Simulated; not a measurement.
# What PBE and CCSD(T) cost for C2H6OSi

C2H6OSi has 10 atoms, and is taken here with a charge of +1 and with spin multiplicity 2. A run at the CCSD(T)/cc-pVDZ level (90 basis functions) took 76 s, on 1 thread of an Arm Neoverse V2. Every run below took under five minutes.

Neighbour distances: Si–O 1.65 Å, Si–C 1.91 Å, C–O 1.41 Å, C–H 1.09 to 1.10 Å. Single points, computed with an electronic-structure code. Settings: cc-pVDZ (90 functions); unrestricted. Hardware for each run: 1 thread of an Arm Neoverse V2.

| Method | Energy (hartree) | Correlation energy (hartree) | Wall time | Notes |
| --- | --- | --- | --- | --- |
| PBE | −443.88058 | – | 13 s |  |
| revPBE | −444.11767 | – | 13 s |  |
| r²SCAN | −444.10902 | – | 23 s |  |
| HF | −442.74351 | – | 4.2 s |  |
| B3LYP | −444.24303 | – | 16 s |  |
| PBE0 | −443.92089 | – | 16 s |  |
| ωB97M-V | −444.12774 | – | 2.1 min |  |
| B2PLYP | −443.93728 | – | 20 s | 8 frozen orbitals |
| MP2 | −443.27651 | −0.53300 | 4.5 s | 8 frozen orbitals |
| RPA@PBE | −443.59856 | −0.89874 | 21 s | 8 frozen orbitals |
| CCSD(T) | −443.33905 | −0.59554 | 76 s | 8 frozen orbitals |

No ratio to PBE is drawn for the higher levels, because of different settings or searches for a lower state. MP2 gives 89 % of the correlation energy of CCSD(T).

The CCSD(T) run was launched with `dft run input.yaml --threads 1 --pin off --max-ram 2610MiB --events-out events.jsonl --progress --plain --runs-dir runs`.

Each time is the wall time of a single run on a host shared with other jobs, which makes it rough. The program was a development build of December 2026, and later builds may differ in speed. Unless noted, its times include a search for a lower state from other starts. The results hold for the settings shown, and need not be converged.
